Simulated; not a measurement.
The cost of calculations on Si16C15Cl

The system is a supercell of composition Si16C15Cl with a charge of +2 per cell. A run at the HSE06 level (32 atoms, 1×1×1 shifted k mesh) finished in 25 s, on 8 threads of an Intel Xeon Platinum 8488C (Sapphire Rapids), building on an earlier run.

Cell: 32 atoms, edges of 6.188, 6.188 and 10.129 Å, angles of 90°, 90° and 120°, 10.50 Å³ per atom. Single points with forces, computed with an electronic-structure code. Settings: a 1×1×1 shifted k mesh; spin-polarised; total moment held. Each run used 8 threads of an Intel Xeon Platinum 8488C (Sapphire Rapids).

Method  Basis                         Gap (eV)  Largest force (eV/Å)  Net moment (μB)  Wall time  Notes
LDA     PAW (an earlier set), 420 eV  0.41      0.100                 1.00             3.1 s
PBE     PAW (an earlier set), 550 eV  0.66      0.009                 1.00             3.4 s
r²SCAN  PAW (an earlier set), 500 eV  1.19      0.126                 1.00             6.9 s
HSE06   PAW (an earlier set), 420 eV  –         0.123                 –                25 s       started from an earlier run; also populations, field gradients and analysis of states

No ratio to PBE is drawn for r²SCAN or HSE06, since the runs differ in settings. At one k point in this cell, the results of HSE06 may be off.

The HSE06 run was launched with:
    dft run input.yaml --threads 8 --pin off --max-ram 18841MiB --backend cpu --events-out ev --progress --plain --runs-dir out

Each time is the wall time of a single run on a host shared with other jobs, which makes it rough. The program was a development build of December 2026, and later builds may differ in speed. With spin, its times can include a search for a lower state. Gaps lie between the cell's highest filled and lowest empty level on the k mesh. The 1×1×1 mesh is coarse, and a denser one would cost more. Results belong to these settings; their convergence is not shown here.
